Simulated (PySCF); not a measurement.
# C8H9N: results and run times by method

C8H9N (SMILES CC1C2C3CC1(C#N)C32) has 18 atoms, and is taken here as neutral and with spin multiplicity 1. An NMR calculation at the PBE0/pcSseg-1 level (198 basis functions) took 41 s in PySCF, on 1 thread of an Arm Neoverse V1. Every run below took under five minutes.

Neighbour distances: C–N 1.15 Å, C–C 1.42 to 1.56 Å, C–H 1.07 to 1.09 Å. NMR calculations, run with PySCF 2.14.0 (with in-house routines). Settings: density fitting. Hardware for each run: 1 thread of an Arm Neoverse V1.

| Method | Basis | Mean C shielding (ppm) | Mean H shielding (ppm) | HOMO–LUMO gap (eV) | Wall time | Notes |
| --- | --- | --- | --- | --- | --- | --- |
| CAM-B3LYP | pcSseg-1 (198 functions) | 140.5 | 29.73 | 10.82 | 65 s | also field gradients |
| LC-ωPBE | 6-311G** (216 functions) | 150.9 | 30.01 | 13.28 | 42 s | continuum solvent, benzene |
| PBE0 | pcSseg-1 (198 functions) | 142.3 | 29.62 | 8.28 | 41 s | also field gradients |

No ratio to CAM-B3LYP/pcSseg-1 is drawn for LC-ωPBE/6-311G** or PBE0/pcSseg-1, since the runs differ in settings.

Times are wall-clock times, each measured once on a host shared with other jobs, which makes it rough. The results hold for the settings shown, and need not be converged.
